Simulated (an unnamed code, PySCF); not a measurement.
C3H10OSSi at 3 levels of theory: results, times and hardware

C3H10OSSi (SMILES CCO[SiH2]SC) has 16 atoms, and is taken here as neutral and with spin multiplicity 1. An NMR calculation at the PBE0/cc-pVDZ level (142 basis functions) took 16 s in PySCF, on 1 thread of an Arm Neoverse V1.

Neighbour distances include: Si–S 2.13 Å, Si–O 1.61 Å, C–S 1.82 Å, C–O 1.40 Å. NMR calculations with field gradients, computed with PySCF 2.14.0 (with in-house routines). Settings: density fitting. Each run used 1 thread of an Arm Neoverse V1.

Method  Basis                     Mean C shielding (ppm)  Mean H shielding (ppm)  HOMO–LUMO gap (eV)  Wall time  Notes
LDA     def2-SVP (142 functions)  163.6                   28.37                   4.97                24 s       also a triplet excitation and fields on a grid
PBE0    cc-pVDZ (142 functions)   167.6                   28.87                   7.30                16 s

No cost ratio is given, since the runs differ in settings.

Another geometry was used too. Neighbour distances include: Si–S 2.15 Å, C–S 1.82 Å, Si–O 1.61 Å, C–O 1.41 Å. Single point, computed with the unnamed code. Settings: def2-SVP (142 functions); no search from other starts. r²SCAN-D4 result: energy −882.76980 hartree.

The r²SCAN-D4/def2-SVP run was launched with:
    dft run input.yaml --threads 4 --pin off --max-ram 7830MiB --events-out events.jsonl --progress --plain --runs-dir runs

Times are wall-clock times, each measured once on a host shared with other jobs, which makes it rough. The results hold for the settings shown, and need not be converged.
